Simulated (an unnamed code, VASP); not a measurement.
# Ga3BAs4 at 2 levels of theory: results, times and hardware

The system is a periodic cell of composition Ga3BAs4. A run at the HSE06 level (64 atoms, 1×1×1 shifted k mesh) needed 15 min in VASP, with 4 MPI ranks on an AMD EPYC 9R45 (Zen 5).

Cell: 64 atoms, space group Cc, edges of 10.857 Å, angles of 90°, 20.00 Å³ per atom. Single points with forces and stress, computed with VASP 6.6.1. Settings: a 1×1×1 shifted k mesh; no spin polarisation; symmetry off.
- PBEsol (plane waves to 560 eV with PAW (As, B, Ga_d)): 9.2 min with 1 MPI rank on an Intel Xeon 6975P-C (Granite Rapids); gap 1.33 eV, pressure 0.2 GPa, largest force 0.037 eV/Å
- HSE06 (plane waves to 420 eV with PAW (As, B, Ga_d); PRECFOCK = Fast; also fields on a grid): 15 min with 4 MPI ranks on an AMD EPYC 9R45 (Zen 5); gap 2.21 eV, pressure 0.5 GPa, largest force 0.076 eV/Å

No ratio is drawn from the two times, since the runs differ in hardware and settings. The time of HSE06 includes a first step with PBE, which took 1.7 min.

The cell is the same as above. Single point with forces, populations, fields on a grid and analysis of states, computed with the unnamed code. Settings: plane waves to 420 eV with PAW; a 1×1×1 shifted k mesh; no spin polarisation; symmetry off. HSE06 result: gap 2.20 eV, largest force 0.063 eV/Å.

Each step of the HSE06 (VASP) run was launched with `mpirun -np 4 vasp_std > vasp.out`.

Times are wall-clock times, each measured once on a shared host, where other jobs can slow it. The unnamed code was a development build of December 2026. Gaps are read on the k mesh, which can miss the band edges. Results belong to these settings; their convergence is not shown here.
